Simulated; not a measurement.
# What PBE and PBE0 cost for WOBr4

WOBr4 has 6 atoms, and is taken here as neutral and with spin multiplicity 1. A run at the PBE0-D4/def2-TZVPD level (311 basis functions) took 15 s, on 4 threads of an Arm Neoverse V2. Every run below took under a minute.

Neighbour distances: W–Br 2.54 Å, W–O 1.70 Å. Single points, run with an electronic-structure code. Settings: def2-TZVPD (311 functions); no search from other starts; core potential. Hardware for each run: 4 threads of an Arm Neoverse V2.
- PBE-D4 (started from an earlier run): 7.0 s; energy −10437.67663 hartree, HOMO–LUMO gap 1.15 eV
- PBE0-D4: 15 s; energy −10437.94267 hartree, HOMO–LUMO gap 2.79 eV

No cost ratio is given, since the runs differ in settings.

The PBE0-D4 run was launched with `dft run in.yaml --threads 4 --pin off --events-out ev --progress --plain --max-ram 4787MiB`.

Times are wall-clock times, each measured once on a host shared with other jobs, which makes it rough. The times of the program are those of a development build of December 2026. The results hold for the settings shown, and need not be converged.
